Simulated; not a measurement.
# How long does r²SCAN take for Ca2Cl4?

The system is a sheet of composition Ca2Cl4. A run at the r²SCAN level (6 atoms, 6×6×1 k mesh) took 6.5 min, on 1 thread of an Intel Xeon at 2.5 GHz (Skylake/Cascade Lake). Every run below took under ten minutes.

Cell: 6 atoms, edges of 4.076, 4.076 and 42.216 Å, angles of 90°, 90° and 120°. Single points with forces, stress, bands on a path, DOS, Bader charges, populations and fields on a grid, computed with an electronic-structure code. Settings: a 6×6×1 k mesh; no spin polarisation. Hardware for each run: 1 thread of an Intel Xeon at 2.5 GHz (Skylake/Cascade Lake).
- PBE-D3(BJ) (plane waves to 420 eV with PAW): 3.8 min; gap 5.54 eV, largest force 0.000 eV/Å
- PBEsol (plane waves to 420 eV with PAW): 4.1 min; gap 5.44 eV, largest force 0.160 eV/Å
- r²SCAN (plane waves to 500 eV with PAW): 6.5 min; gap 6.11 eV, largest force 0.040 eV/Å

No ratio to PBE-D3(BJ) is drawn for r²SCAN, since the runs differ in settings.

The r²SCAN run was launched with `dft run input.yaml --threads 1 --pin off --max-ram 2560MiB --backend cpu --events-out ev --progress --plain --runs-dir out`.

Each time is the wall time of a single run on a host shared with other jobs, which makes it rough. The times of the program are those of a development build of December 2026. Gaps are read on the k mesh, which can miss the band edges. The results hold for the settings shown, and need not be converged.
